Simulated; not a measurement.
# Timings for CH3OSi: PBE, CCSD(T) and more

CH3OSi (SMILES [CH]1O[SiH2]1) has 6 atoms, and is taken here as neutral and with spin multiplicity 2. A run at the CCSD(T)/def2-TZVPP level (146 basis functions) needed 59 s, on 2 threads of an Arm Neoverse V1. Every run below took under five minutes.

Neighbour distances include: Si–O 1.70 Å, Si–C 1.76 Å, C–O 1.40 Å, Si–H 1.48 Å. Single points, run with an electronic-structure code. Settings: def2-TZVPP (146 functions); unrestricted. Each one ran with 2 threads of an Arm Neoverse V1.

| Method | Energy (hartree) | Correlation energy (hartree) | Wall time | Notes |
| --- | --- | --- | --- | --- |
| PBE-D4 | −404.31645 | – | 2.4 s |  |
| r²SCAN-D4 | −404.51000 | – | 6.0 s |  |
| B3LYP-D4 | −404.62161 | – | 3.2 s |  |
| PBE0-D4 | −404.34425 | – | 3.1 s |  |
| ωB97M-V | −404.52893 | – | 12 s |  |
| CCSD(T) | −403.92735 | −0.54038 | 59 s | 7 frozen orbitals |

No ratio to PBE-D4 is drawn for the higher levels, because of different settings or searches for a lower state.

The CCSD(T) run was launched with `dft run in.yaml --threads 2 --pin off --events-out ev --progress --plain --max-ram 4352MiB`.

Each time is the wall time of a single run on a host shared with other jobs, which makes it rough. The program was a development build of December 2026, and later builds may differ in speed. Unless noted, its times include a search for a lower state from other starts. The results hold for the settings shown, and need not be converged.
